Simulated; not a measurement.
# How long does B3LYP take for C16H10?

C16H10 has 26 atoms, and is taken here with a charge of +1 and with spin multiplicity 2. A run at the B3LYP-D3(BJ)-ATM/def2-SVP level (274 basis functions) finished in 24 s, on 4 threads of an Arm Neoverse V1.

Neighbour distances: C–C 1.38 to 1.51 Å, C–H 1.10 Å. Single points, computed with an electronic-structure code. Settings: def2-SVP (274 functions); unrestricted. Hardware for each run: 4 threads of an Arm Neoverse V1.

| Method | Energy (hartree) | Wall time | Notes |
| --- | --- | --- | --- |
| PBE-D4 | −614.24568 | 12 s | no search from other starts; started from an earlier run |
| B3LYP-D3(BJ)-ATM | −615.04102 | 24 s | also forces |
| PBE0-D4 | −614.28846 | 22 s | no search from other starts |

No ratio to PBE-D4 is drawn for B3LYP-D3(BJ)-ATM or PBE0-D4, since the runs differ in settings.

The B3LYP-D3(BJ)-ATM run was launched with `dft run in.yaml --threads 4 --pin off --events-out ev --progress --plain --max-ram 9574MiB`.

Each time is the wall time of a single run on a shared host, where other jobs can slow it. The program was a development build of December 2026, and later builds may differ in speed. Unless noted, its times include a search for a lower state from other starts. Results belong to these settings; their convergence is not shown here.
